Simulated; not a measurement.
# What PBE and RPA@PBE cost for C25H18O2S

C25H18O2S (SMILES O=C([O-])c1ccccc1.c1ccc(-[s+]2c3ccccc3c3ccccc32)cc1) has 46 atoms, and is taken here as neutral and with spin multiplicity 1. A run at the RPA@PBE/def2-SVP level (486 basis functions) finished in 10 s, on one NVIDIA H100 GPU and 2 threads of an AMD EPYC 7R13 (Zen 3), building on an earlier run. Every run below took under a minute.

Neighbour distances: C–S 1.78 to 1.84 Å, C–O 1.24 to 1.28 Å, C–C 1.39 to 1.52 Å, C–H 1.09 Å. No bond of normal length joins C7H5O2 and C18H13S, which come within 2.33 Å. Single points, computed with an electronic-structure code. Settings: no search from other starts; started from an earlier run. Each one ran with one NVIDIA H100 GPU and 2 threads of an AMD EPYC 7R13 (Zen 3).

| Method | Basis | Energy (hartree) | Correlation energy (hartree) | HOMO–LUMO gap (eV) | Dipole (D) | Wall time | Notes |
| --- | --- | --- | --- | --- | --- | --- | --- |
| PBE-D4 | def2-TZVP (982 functions) | −1511.04343 | – | 2.03 | 7.96 | 8.5 s | density fitting; also forces |
| r²SCAN-D4 | def2-TZVP (982 functions) | −1511.90404 | – | 2.39 | – | 9.0 s | density fitting |
| HF | def2-TZVP (982 functions) | −1504.77952 | – | 9.89 | – | 4.8 s | density fitting |
| B3LYP-D4 | def2-TZVP (982 functions) | −1512.65745 | – | 3.88 | – | 7.5 s | density fitting |
| BHLYP-D4 | def2-TZVP (982 functions) | −1511.91863 | – | 6.36 | – | 11 s | density fitting |
| PBE0-D4 | def2-TZVP (982 functions) | −1511.13374 | – | 4.27 | 8.53 | 8.0 s | density fitting; also forces |
| MP2 | def2-SVP (486 functions) | −1507.17981 | −3.74993 | – | – | 8.5 s | 32 frozen orbitals |
| RPA@PBE | def2-SVP (486 functions) | −1508.97798 | −5.77047 | – | – | 10 s | 32 frozen orbitals |

No ratio to PBE-D4/def2-TZVP is drawn for the higher levels, because of different settings or a start from an earlier run.

The RPA@PBE/def2-SVP run was launched with `dft run in.yaml --threads 2 --pin off --events-out ev --progress --plain --max-ram 20480MiB --backend cuda --devices 0, --max-vram 18GiB`.

Each time is the wall time of a single run on a host shared with other jobs, which makes it rough. Other jobs may have used the GPU too. The program was a development build of December 2026, and later builds may differ in speed. The results hold for the settings shown, and need not be converged.
